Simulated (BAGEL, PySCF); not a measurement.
# How long does CCSD(T) take for BPNH4Cl?

BPNH4Cl (SMILES NB(P)Cl) has 8 atoms, and is taken here as neutral and with spin multiplicity 1. A run at the CCSD(T)/6-311G level (80 basis functions) needed 9.0 s in PySCF, on 1 thread of an Intel Xeon 6975P-C (Granite Rapids). Every run below took under ten seconds.

Neighbour distances include: B–Cl 1.84 Å, B–P 1.96 Å, B–N 1.40 Å, P–H 1.45 to 1.46 Å. Single points, computed with PySCF 2.14.0. Each one ran with 1 thread of an Intel Xeon 6975P-C (Granite Rapids).
- G₀W₀@HF (6-311++G**, 132 functions; density fitting with def2-universal-jkfit): 6.6 s; HOMO–LUMO gap 10.55 eV
- CCSD(T) (6-311G, 80 functions; 12 frozen orbitals): 9.0 s; energy −882.06736 hartree, correlation energy −0.33764 hartree

No ratio is drawn from the two times, since the runs differ in settings. The GW gap is that between quasiparticle levels.

Another geometry was used too. Neighbour distances include: B–Cl 1.73 Å, B–P 1.92 Å, B–N 1.38 Å, P–H 1.38 Å. Single points, run with BAGEL 1.2.2. Settings: cc-pVDZ (84 functions); density fitting with qzvpp-jkfit. Each run used 1 thread of an Arm Neoverse V1.
- HF: 1.4 s; energy −881.80271 hartree, HOMO–LUMO gap 13.86 eV, dipole 2.85 D
- B3LYP: 7.5 s; energy −883.69108 hartree, HOMO–LUMO gap 7.09 eV, dipole 2.80 D

No ratio is drawn from the two times, because of a very short run.

The CCSD(T)/6-311G run was launched with `OMP_NUM_THREADS=1 python calc.py`.

Each time is the wall time of a single run on a host shared with other jobs, which makes it rough. The results hold for the settings shown, and need not be converged.
